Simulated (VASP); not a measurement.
# How long does PBE0 take for CdBr?

The system is a crystal of composition CdBr. A run at the PBE0 level (2 atoms, 4×4×4 k mesh) needed 12 min in VASP, with 1 MPI rank on an Intel Xeon Platinum 8488C (Sapphire Rapids).

Cell: 2 atoms, space group Fm-3m, edges of 4.345 Å, angles of 60°, 29.00 Å³ per atom. Single points, computed with VASP 6.6.1. Settings: plane waves to 520 eV with PAW (Br, Cd); no spin polarisation.
- PBE (6×6×6 mesh; also fields on a grid): 10 s with 1 MPI rank on an Intel Xeon Platinum 8488C (Sapphire Rapids); no gap, pressure 1.7 GPa
- r²SCAN (8×8×8 mesh): 96 s with 1 MPI rank on an Intel Xeon Platinum 8375C (Ice Lake); no gap, pressure 0.1 GPa
- PBE0 (4×4×4 mesh): 12 min with 1 MPI rank on an Intel Xeon Platinum 8488C (Sapphire Rapids); no gap, pressure 0.7 GPa

No ratio to PBE is drawn for r²SCAN or PBE0, since the runs differ in hardware or settings. The times of r²SCAN and PBE0 include a first step with PBE, which took 27 s and 6.6 s.

Each step of the PBE0 run was launched with `mpirun -np 1 vasp_std > vasp.out`.

Times are wall-clock times, each measured once on a host shared with other jobs, which makes it rough. The results hold for the settings shown, and need not be converged.
